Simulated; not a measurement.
# C4H4S3 at 3 levels of theory: results, times and hardware

C4H4S3 (SMILES Sc1ccc(S)s1) has 11 atoms, and is taken here as neutral and with spin multiplicity 1. A run at the CCSD(T)/def2-SVP level (130 basis functions) needed 20 s, on 2 threads of an Intel Xeon Platinum 8488C (Sapphire Rapids).

Neighbour distances: C–S 1.75 to 1.77 Å, C–C 1.38 to 1.42 Å, S–H 1.36 Å, C–H 1.09 Å. Single points, computed with an electronic-structure code. Each run used 2 threads of an Intel Xeon Platinum 8488C (Sapphire Rapids).
- MP2 (def2-TZVPP, 306 functions; 19 frozen orbitals): 12 s; energy −1347.61571 hartree, correlation energy −1.16058 hartree
- CCSD(T) (def2-SVP, 130 functions; 19 frozen orbitals): 20 s; energy −1346.87955 hartree, correlation energy −1.01361 hartree

No ratio is drawn from the two times, since the runs differ in settings.

Another geometry was used too. Neighbour distances: C–S 1.74 to 1.76 Å, C–C 1.36 to 1.41 Å, S–H 1.33 Å, C–H 1.07 Å. Single point, computed with an electronic-structure code. Settings: def2-SVP (130 functions); no search from other starts. r²SCAN-D4 took 2.0 s on 2 threads of an Intel Xeon Platinum 8488C (Sapphire Rapids). Result: energy −1348.73293 hartree, HOMO–LUMO gap 3.68 eV.

The CCSD(T)/def2-SVP run was launched with `dft run input.yaml --threads 2 --pin off --max-ram 5220MiB --events-out events.jsonl --progress --plain --runs-dir runs`.

Each time is the wall time of a single run on a shared host, where other jobs can slow it. The program was a development build of December 2026, and later builds may differ in speed. Unless noted, its times include a search for a lower state from other starts. The results hold for the settings shown, and need not be converged.
